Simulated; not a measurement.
# Timings for Li32BiCl31: PBEsol and HSE06

The system is a supercell of composition Li32BiCl31. A run at the HSE06 level (64 atoms, 1×1×1 shifted k mesh) took 3.2 min, on 7 threads of an Arm Neoverse V2. Every run below took under five minutes.

Cell: 64 atoms, edges of 10.133 Å, angles of 90°, 16.26 Å³ per atom. Single point with forces, populations and analysis of states, computed with an electronic-structure code. Settings: plane waves to 420 eV with PAW; a 1×1×1 shifted k mesh; no spin polarisation; symmetry off. HSE06 took 3.2 min on 7 threads of an Arm Neoverse V2. Result: gap 1.72 eV, largest force 0.072 eV/Å.

Starting cell: 64 atoms, edges of 10.133 Å, angles of 90°, 16.26 Å³ per atom. Its atoms' positions may differ from those above. Relaxation of the atoms, computed with an electronic-structure code. Further output: populations. Settings: plane waves to 420 eV with PAW; a 1×1×1 shifted k mesh; no spin polarisation; symmetry off. PBEsol took 1.8 min on 7 threads of an Arm Neoverse V2. Result: gap 0.78 eV.

The HSE06 run was launched with `dft run in.yaml --threads 7 --pin off --max-ram 13300MiB --runs-dir r --events-out ev --progress --plain`.

Each time is the wall time of a single run on a host shared with other jobs, which makes it rough. The times of the program are those of a development build of December 2026. Gaps lie between the cell's highest filled and lowest empty level on the k mesh. Results belong to these settings; their convergence is not shown here.
